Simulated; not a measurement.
# SiNS at 10 levels of theory: results, times and hardware

SiNS has 3 atoms, and is taken here as neutral and with spin multiplicity 4, which need not be its ground state. A run at the CCSDT(Q)/cc-pVTZ level (98 basis functions) took 66 s, on one NVIDIA H100 GPU and 2 threads of an AMD EPYC 7R13 (Zen 3).

Neighbour distances: Si–S 2.15 Å, N–S 1.58 Å. Single points, computed with an electronic-structure code. Settings: cc-pVTZ (98 functions); unrestricted.

| Method | Energy (hartree) | Correlation energy (hartree) | Dipole (D) | Wall time | Hardware | Notes |
| --- | --- | --- | --- | --- | --- | --- |
| PBE | −741.97126 | – | – | 3.1 s | 1 × NVIDIA H100 + 2 threads, AMD EPYC 7R13 (Zen 3) |  |
| r²SCAN | −742.26391 | – | 1.67 | 4.2 s | 1 × NVIDIA H100 + 2 threads, AMD EPYC 7R13 (Zen 3) | also forces |
| HF | −740.86412 | – | – | 6.0 s | 1 thread, AMD EPYC 7R13 (Zen 3) |  |
| B3LYP | −742.37533 | – | – | 1.7 s | 1 × NVIDIA H100 + 2 threads, AMD EPYC 7R13 (Zen 3) |  |
| PBE0 | −742.01946 | – | 1.83 | 1.6 s | 1 × NVIDIA H100 + 2 threads, AMD EPYC 7R13 (Zen 3) | also forces |
| ωB97M-V | −742.28449 | – | 2.13 | 8.5 s | 1 × NVIDIA H100 + 2 threads, AMD EPYC 7R13 (Zen 3) | also forces |
| PBE-QIDH | −741.82477 | – | – | 3.0 s | 1 × NVIDIA H100 + 2 threads, AMD EPYC 7R13 (Zen 3) | 11 frozen orbitals |
| RPA@PBE | −741.51997 | −0.71955 | – | 2.6 s | 1 × NVIDIA H100 + 2 threads, AMD EPYC 7R13 (Zen 3) | 11 frozen orbitals |
| CCSD(T) | −741.31198 | −0.44783 | – | 10 s | 1 × NVIDIA H100 + 2 threads, AMD EPYC 7R13 (Zen 3) | 11 frozen orbitals; also forces |
| CCSDT(Q) | −741.31684 | −0.45268 | – | 66 s | 1 × NVIDIA H100 + 2 threads, AMD EPYC 7R13 (Zen 3) | 11 frozen orbitals |

No ratio to PBE is drawn for the higher levels, because of different settings or searches for a lower state. CCSDT(Q) lies 4.86 millihartree below CCSD(T). The T1 diagnostic reaches 0.049, so coupled cluster is less dependable here than usual.

The CCSDT(Q) run was launched with `dft run in.yaml --threads 2 --pin off --events-out ev --progress --plain --max-ram 16896MiB --backend cuda --devices 0, --max-vram 18GiB`.

Each time is the wall time of a single run on a host shared with other jobs, which makes it rough. Other jobs may have used the GPU too. The program was a development build of December 2026, and later builds may differ in speed. Unless noted, its times include a search for a lower state from other starts. The results hold for the settings shown, and need not be converged.
